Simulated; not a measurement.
# The cost of calculations on Si5F3

Si5F3 has 8 atoms, and is taken here as neutral and with spin multiplicity 2. A run at the CCSD(T)/def2-SVP level (132 basis functions) finished in 63 s, on 4 threads of an Arm Neoverse V2, building on an earlier run.

Neighbour distances: Si–Si 2.27 to 2.58 Å, Si–F 1.63 to 1.64 Å. Single points, computed with an electronic-structure code. Settings: unrestricted; no search from other starts; started from an earlier run. Each one ran with 4 threads of an Arm Neoverse V2.

| Method | Basis | Energy (hartree) | Correlation energy (hartree) | Dipole (D) | Wall time | Notes |
| --- | --- | --- | --- | --- | --- | --- |
| PBE-D4 | def2-TZVP (278 functions) | −1746.28498 | – | 1.46 | 8.0 s | also forces |
| B97M-V | def2-TZVP (278 functions) | −1746.79161 | – | – | 27 s |  |
| r²SCAN-D4 | def2-TZVP (278 functions) | −1747.01728 | – | – | 21 s |  |
| PBE0-D4 | def2-TZVP (278 functions) | −1746.38386 | – | – | 20 s |  |
| r²SCAN0-D4 | def2-TZVP (278 functions) | −1746.94083 | – | – | 36 s |  |
| CCSD(T) | def2-SVP (132 functions) | −1743.34019 | −1.06800 | – | 63 s | 28 frozen orbitals |

No ratio to PBE-D4/def2-TZVP is drawn for the higher levels, since the runs differ in settings. ⟨S²⟩ of the unrestricted determinant reaches 1.11, against 0.75 for a pure spin state.

The CCSD(T)/def2-SVP run was launched with `dft run in.yaml --threads 4 --pin off --events-out ev --progress --plain --max-ram 4787MiB`.

Times are wall-clock times, each measured once on a host shared with other jobs, which makes it rough. The program was a development build of December 2026, and later builds may differ in speed. The results hold for the settings shown, and need not be converged.
